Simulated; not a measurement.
# The cost of calculations on C4H5FOSi

C4H5FOSi (SMILES CC#CC(=O)[SiH2]F) has 12 atoms, and is taken here as neutral and with spin multiplicity 1. A run at the r²SCAN-D4/def2-SVP level (127 basis functions) finished in 2.6 s, on 2 threads of an Intel Xeon at 2.7 GHz. Every run below took under ten seconds.

Neighbour distances include: Si–F 1.61 Å, Si–C 1.93 Å, C–O 1.22 Å, C–C 1.21 to 1.44 Å. Single points, run with an electronic-structure code. Each run used 2 threads of an Intel Xeon at 2.7 GHz.
- r²SCAN-D4 (def2-SVP, 127 functions; no search from other starts): 2.6 s; energy −619.42257 hartree
- HF (STO-3G, 44 functions): 0.61 s; energy −609.93073 hartree

No cost ratio is given, since the runs differ in settings.

The r²SCAN-D4/def2-SVP run was launched with `dft run input.yaml --threads 2 --pin off --max-ram 4350MiB --events-out events.jsonl --progress --plain --runs-dir runs`.

Times are wall-clock times, each measured once on a shared host, where other jobs can slow it. The times of the program are those of a development build of December 2026. Unless noted, its times include a search for a lower state from other starts. Results belong to these settings; their convergence is not shown here.
